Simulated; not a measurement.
# How long does r²SCAN take for Cs2AgBiF6?

The system is a crystal of composition Cs2AgBiF6. A run at the r²SCAN level (10 atoms, 6×6×6 k mesh) finished in 17 s, on 2 threads of an Arm Neoverse V1. Every run below took under a minute.

Cell: 10 atoms, space group Fm-3m, edges of 6.617 Å, angles of 60°, 20.49 Å³ per atom. Single points with forces, stress and bands on a path, run with an electronic-structure code. Settings: a 6×6×6 k mesh; no spin polarisation. Each one ran with 2 threads of an Arm Neoverse V1.
- PBE (plane waves to 420 eV with PAW): 7.5 s; gap 2.70 eV, pressure 2.5 GPa, largest force 0.081 eV/Å
- r²SCAN (plane waves to 500 eV with PAW): 17 s; gap 3.19 eV, pressure 0.0 GPa, largest force 0.000 eV/Å

No cost ratio is given, since the runs differ in settings.

The r²SCAN run was launched with `dft run input.yaml --threads 2 --pin off --max-ram 3686MiB --backend cpu --events-out ev --progress --plain --runs-dir out`.

Times are wall-clock times, each measured once on a host shared with other jobs, which makes it rough. The program was a development build of December 2026, and later builds may differ in speed. Gaps are read on the k mesh, which can miss the band edges. Results belong to these settings; their convergence is not shown here.
